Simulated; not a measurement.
# Timings for Ga2SiNH2Cl: HF and r²SCAN

Ga2SiNH2Cl has 7 atoms, and is taken here as neutral and with spin multiplicity 1. A run at the r²SCAN-D4/def2-SVP level (124 basis functions) took 1.5 s, on 2 threads of an Intel Xeon 6975P-C (Granite Rapids). Every run below took under ten seconds.

Neighbour distances include: Ga–Ga 2.93 Å, Ga–Cl 2.19 Å, Ga–Si 2.87 Å, Si–N 1.60 Å. No bond of normal length joins Ga2SiNHCl and H, which come within 2.10 Å. Single points, computed with an electronic-structure code. Each one ran with 2 threads of an Intel Xeon 6975P-C (Granite Rapids).

| Method | Basis | Energy (hartree) | HOMO–LUMO gap (eV) | Wall time | Notes |
| --- | --- | --- | --- | --- | --- |
| r²SCAN-D4 | def2-SVP (124 functions) | −4654.48068 | 2.12 | 1.5 s | no search from other starts |
| HF | STO-3G (61 functions) | −4596.63834 | – | 3.6 s |  |

No ratio is drawn from the two times, since the runs differ in settings.

The r²SCAN-D4/def2-SVP run was launched with `dft run input.yaml --threads 2 --pin off --max-ram 4350MiB --events-out events.jsonl --progress --plain --runs-dir runs`.

Times are wall-clock times, each measured once on a host shared with other jobs, which makes it rough. The program was a development build of December 2026, and later builds may differ in speed. Unless noted, its times include a search for a lower state from other starts. Results belong to these settings; their convergence is not shown here.
